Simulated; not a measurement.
# How long does HSE06 take for CsTlO?

The system is a crystal of composition CsTlO. A run at the HSE06 level (6 atoms, 4×4×2 k mesh) finished in 2.5 min, on 4 threads of an Arm Neoverse V1. Every run below took under five minutes.

Cell: 6 atoms, space group C2/m, edges of 7.388, 7.388 and 6.613 Å, angles of 105.8°, 105.8° and 29.7°, 28.57 Å³ per atom. Single points with forces, stress and bands on a path, computed with an electronic-structure code. Settings: no spin polarisation. Hardware for each run: 4 threads of an Arm Neoverse V1.
- PBE (plane waves to 420 eV with PAW; 8×8×4 mesh; also fields on a grid): 13 s; gap 1.48 eV, pressure 1.6 GPa, largest force 0.300 eV/Å
- r²SCAN (plane waves to 500 eV with PAW; 8×8×4 mesh): 23 s; gap 1.85 eV, pressure 0.0 GPa, largest force 0.003 eV/Å
- HSE06 (plane waves to 420 eV with PAW; 4×4×2 mesh): 2.5 min; gap 2.37 eV, pressure 0.1 GPa, largest force 0.111 eV/Å
- PBE0 (plane waves to 420 eV with PAW; 4×4×2 mesh): 2.4 min; gap 3.05 eV, pressure 0.1 GPa, largest force 0.115 eV/Å

No ratio to PBE is drawn for r²SCAN, HSE06 or PBE0, since the runs differ in settings.

Starting cell: 6 atoms, space group C2/m, edges of 7.506, 7.506 and 6.713 Å, angles of 105.8°, 105.8° and 29.9°, 30.17 Å³ per atom. Relaxations of cell and atoms, run with an electronic-structure code. Settings: a 6×6×4 k mesh; no spin polarisation. Each one ran with 4 threads of an Arm Neoverse V1.
- LDA (plane waves to 420 eV with PAW): 45 s; relaxed volume 25.81 Å³/atom, gap 1.43 eV
- r²SCAN (plane waves to 500 eV with PAW): 84 s; relaxed volume 28.57 Å³/atom, gap 1.83 eV

No ratio is drawn from the two times, since the runs differ in settings.

The HSE06 run was launched with `dft run input.yaml --threads 4 --pin off --max-ram 5529MiB --backend cpu --events-out ev --progress --plain --runs-dir out`.

Each time is the wall time of a single run on a host shared with other jobs, which makes it rough. The times of the program are those of a development build of December 2026. Gaps are read on the k mesh, which can miss the band edges. The results hold for the settings shown, and need not be converged.
